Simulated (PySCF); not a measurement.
# C4H6O3: results and run times by method

C4H6O3 (SMILES O=CC1OCCO1) has 13 atoms, and is taken here as neutral and with spin multiplicity 1. An NMR calculation at the HSE06 level (222 basis functions) finished in 43 s in PySCF, on 1 thread of an Arm Neoverse V2. Every run below took under a minute.

Neighbour distances: C–O 1.19 to 1.42 Å, C–C 1.53 to 1.54 Å, C–H 1.09 to 1.11 Å. NMR calculations with field gradients, run with PySCF 2.14.0 (with in-house routines). Settings: density fitting. Each one ran with 1 thread of an Arm Neoverse V2.

| Method | Basis | Mean C shielding (ppm) | Mean H shielding (ppm) | HOMO–LUMO gap (eV) | Wall time | Notes |
| --- | --- | --- | --- | --- | --- | --- |
| HSE06 | Sadlej pVTZ (222 functions) | 82.5 | 26.43 | 5.22 | 43 s | continuum solvent, cyclohexane |
| PBE0 | pcSseg-1 (149 functions) | 74.5 | 26.47 | 6.11 | 12 s |  |

No ratio is drawn from the two times, since the runs differ in settings.

Times are wall-clock times, each measured once on a shared host, where other jobs can slow it. Results belong to these settings; their convergence is not shown here.
